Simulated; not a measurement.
What PBE and CCSDT(Q) cost for InS2

InS2 has 3 atoms, and is taken here as neutral and with spin multiplicity 2. A run at the CCSDT(Q)/def2-SVP level (62 basis functions) finished in 2.7 min, on 1 thread of an AMD EPYC 7B13 (Zen 3). Every run below took under five minutes.

Neighbour distances: In–S 2.18 to 2.25 Å. The geometry need not be a minimum. Single points, run with an electronic-structure code. Settings: def2-SVP (62 functions); unrestricted; core potential. Hardware for each run: 1 thread of an AMD EPYC 7B13 (Zen 3).

Method    Energy (hartree)  Correlation energy (hartree)  Dipole (D)  Wall time  Notes
PBE       −985.94340        –                             –           19 s
r²SCAN    −986.29821        –                             0.27        2.2 min    also forces
HF        −984.03401        –                             –           11 s
B3LYP     −986.37197        –                             –           20 s
BHLYP     −986.18464        –                             –           22 s
r²SCAN0   −986.24753        –                             –           1.8 min
B2PLYP    −985.70579        –                             –           36 s       19 frozen orbitals
MP2       −984.30482        −0.27080                      –           23 s       19 frozen orbitals
RPA@PBE   −984.48477        −0.50834                      –           78 s       19 frozen orbitals
CCSD(T)   −984.35082        −0.31681                      –           2.9 s      19 frozen orbitals; no search from other starts
CCSDT(Q)  −984.35645        −0.32243                      –           2.7 min    19 frozen orbitals

No ratio to PBE is drawn for the higher levels, because of different settings or searches for a lower state. The T1 diagnostic reaches 0.082, so coupled cluster is less dependable here than usual.

The CCSDT(Q) run was launched with:
    dft run in.yaml --threads 1 --pin off --events-out ev --progress --plain --max-ram 2393MiB

Each time is the wall time of a single run on a shared host, where other jobs can slow it. The program was a development build of December 2026, and later builds may differ in speed. Unless noted, its times include a search for a lower state from other starts. Results belong to these settings; their convergence is not shown here.
